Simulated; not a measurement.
# Si2NH6: results and run times by method

Si2NH6 (SMILES N[SiH2][SiH2+]) has 9 atoms, and is taken here with a charge of +1 and with spin multiplicity 1. A geometry optimisation at the PBE0-D4/def2-TZVP level (141 basis functions) needed 36 s, on 2 threads of an Arm Neoverse V2. Every run below took under a minute.

Neighbour distances: Si–Si 2.40 Å, Si–N 1.71 Å, Si–H 1.46 to 1.47 Å, N–H 1.01 Å. Single points, run with an electronic-structure code. Each run used 1 thread of an Arm Neoverse V1.

| Method | Basis | Energy (hartree) | Wall time | Notes |
| --- | --- | --- | --- | --- |
| r²SCAN-D4 | def2-SVP (80 functions) | −636.72061 | 2.4 s | no search from other starts |
| HF | STO-3G (29 functions) | −628.24396 | 0.16 s |  |

No cost ratio is given, since the runs differ in settings.

Neighbour distances at the start: Si–Si 2.40 Å, Si–N 1.71 Å, Si–H 1.46 to 1.47 Å, N–H 1.01 Å. Geometry optimisation, run with an electronic-structure code. Settings: def2-TZVP (141 functions). PBE0-D4 took 36 s on 2 threads of an Arm Neoverse V2. Result: energy −636.82147 hartree.

The PBE0-D4/def2-TZVP run was launched with `dft run in.yaml --threads 2 --pin off --events-out ev --progress --plain --max-ram 4352MiB`.

Each time is the wall time of a single run on a host shared with other jobs, which makes it rough. The program was a development build of December 2026, and later builds may differ in speed. Unless noted, its times include a search for a lower state from other starts. The results hold for the settings shown, and need not be converged.
